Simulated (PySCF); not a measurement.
# The cost of calculations on C6H8FN

C6H8FN (SMILES CC(C#N)=C(C)CF) has 16 atoms, and is taken here as neutral and with spin multiplicity 1. An NMR calculation at the PBE0/pcSseg-1 level (176 basis functions) needed 19 s in PySCF, on 1 thread of an Arm Neoverse V2. Every run below took under a minute.

Neighbour distances: C–F 1.37 Å, C–N 1.15 Å, C–C 1.34 to 1.50 Å, C–H 1.09 to 1.10 Å. NMR calculations with field gradients, run with PySCF 2.14.0 (with in-house routines). Settings: density fitting.

| Method | Basis | Mean C shielding (ppm) | Mean H shielding (ppm) | HOMO–LUMO gap (eV) | Wall time | Hardware |
| --- | --- | --- | --- | --- | --- | --- |
| HSE06 | pcSseg-0 (88 functions) | 103.5 | 30.25 | 5.60 | 18 s | 1 thread, Arm Neoverse V1 |
| PBE0 | pcSseg-1 (176 functions) | 100.0 | 28.82 | 6.25 | 19 s | 1 thread, Arm Neoverse V2 |

No ratio is drawn from the two times, since the runs differ in hardware and settings.

Times are wall-clock times, each measured once on a shared host, where other jobs can slow it. The results hold for the settings shown, and need not be converged.
